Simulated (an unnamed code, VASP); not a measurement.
# Y2SbN3: results and run times by method

The system is a crystal of composition Y2SbN3. A relaxation of cell and atoms at the r²SCAN+rVV10 level (6 atoms, 6×6×6 k mesh) needed 35 min in VASP, with 1 MPI rank on an Intel Xeon.

Starting cell: 6 atoms, space group R-3m, edges of 4.711 Å, angles of 78.5°, 16.50 Å³ per atom. Relaxation of cell and atoms, computed with VASP 6.6.1. Settings: plane waves to 660 eV with PAW (N, Sb, Y_sv); a 6×6×6 k mesh; no spin polarisation. r²SCAN+rVV10 took 35 min with 1 MPI rank on an Intel Xeon. Result: relaxed volume 16.63 Å³/atom, no gap.

The time of r²SCAN+rVV10 includes a first relaxation with PBE, which took 11 min.

Starting cell: 6 atoms, space group R-3m, edges of 5.105 Å, angles of 64.5°, 17.22 Å³ per atom. Relaxation of cell and atoms, computed with the unnamed code. Settings: plane waves to 420 eV with PAW; a 6×6×6 k mesh; no spin polarisation; PBEsol. Result: relaxed volume 16.50 Å³/atom, no gap.

Each step of the r²SCAN+rVV10 run was launched with `mpirun -np 1 vasp_std > vasp.out`.

Each time is the wall time of a single run on a host shared with other jobs, which makes it rough. The unnamed code was a development build of December 2026. Results belong to these settings; their convergence is not shown here.
